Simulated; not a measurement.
Timings for Si2NH2F2: HF and r²SCAN

Si2NH2F2 (SMILES F[Si]1N[SiH]1F) has 7 atoms, and is taken here as neutral and with spin multiplicity 2. A run at the r²SCAN-D4/def2-SVP level (88 basis functions) took 1.6 s, on 2 threads of an Intel Xeon 6975P-C (Granite Rapids). Every run below took under ten seconds.

Neighbour distances include: Si–Si 2.32 Å, Si–F 1.62 to 1.65 Å, Si–N 1.72 to 1.77 Å, Si–H 1.45 Å. Single points, computed with an electronic-structure code. Settings: unrestricted. Hardware for each run: 2 threads of an Intel Xeon 6975P-C (Granite Rapids).

Method     Basis                    Energy (hartree)  Wall time  Notes
r²SCAN-D4  def2-SVP (88 functions)  −834.15242        1.6 s      no search from other starts
HF         STO-3G (35 functions)    −822.14854        0.16 s

No cost ratio is given, since the runs differ in settings.

The r²SCAN-D4/def2-SVP run was launched with:
    dft run input.yaml --threads 2 --pin off --max-ram 4350MiB --events-out events.jsonl --progress --plain --runs-dir runs

Times are wall-clock times, each measured once on a host shared with other jobs, which makes it rough. The program was a development build of December 2026, and later builds may differ in speed. Unless noted, its times include a search for a lower state from other starts. The results hold for the settings shown, and need not be converged.
